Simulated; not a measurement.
# B32As32F at 2 levels of theory: results, times and hardware

The system is a supercell of composition B32As32F. A run at the HSE06 level (65 atoms, 1×1×1 shifted k mesh) took 54 s, on one NVIDIA GB300 GPU and 8 threads of an Arm Neoverse V2.

Cell: 65 atoms, edges of 9.536 Å, angles of 90°, 13.34 Å³ per atom. Single point with forces, populations and analysis of states, computed with an electronic-structure code. Settings: plane waves to 420 eV with PAW; a 1×1×1 shifted k mesh; spin-polarised; symmetry off. HSE06 took 54 s on one NVIDIA GB300 GPU and 8 threads of an Arm Neoverse V2. Result: gap 0.33 eV, largest force 0.149 eV/Å, net moment 1.00 μB.

At one k point in this cell, the results of HSE06 may be off.

Starting cell: 65 atoms, edges of 9.536 Å, angles of 90°, 13.34 Å³ per atom. Its atoms' positions may differ from those above. Relaxation of the atoms, run with an electronic-structure code. Further output: populations. Settings: plane waves to 420 eV with PAW; a 1×1×1 shifted k mesh; spin-polarised; symmetry off. PBEsol took 8.0 s on one NVIDIA GB300 GPU and 8 threads of an Arm Neoverse V2. Result: gap 0.04 eV, net moment 0.77 μB.

The HSE06 run was launched with `dft run in.yaml --threads 8 --pin off --max-ram 118750MiB --runs-dir r --events-out ev --progress --plain --backend cuda --devices 0,`.

Times are wall-clock times, each measured once on a shared host, where other jobs can slow it. Other jobs may have used the GPU too. The program was a development build of December 2026, and later builds may differ in speed. With spin, its times can include a search for a lower state. Gaps lie between the cell's highest filled and lowest empty level on the k mesh. Results belong to these settings; their convergence is not shown here.
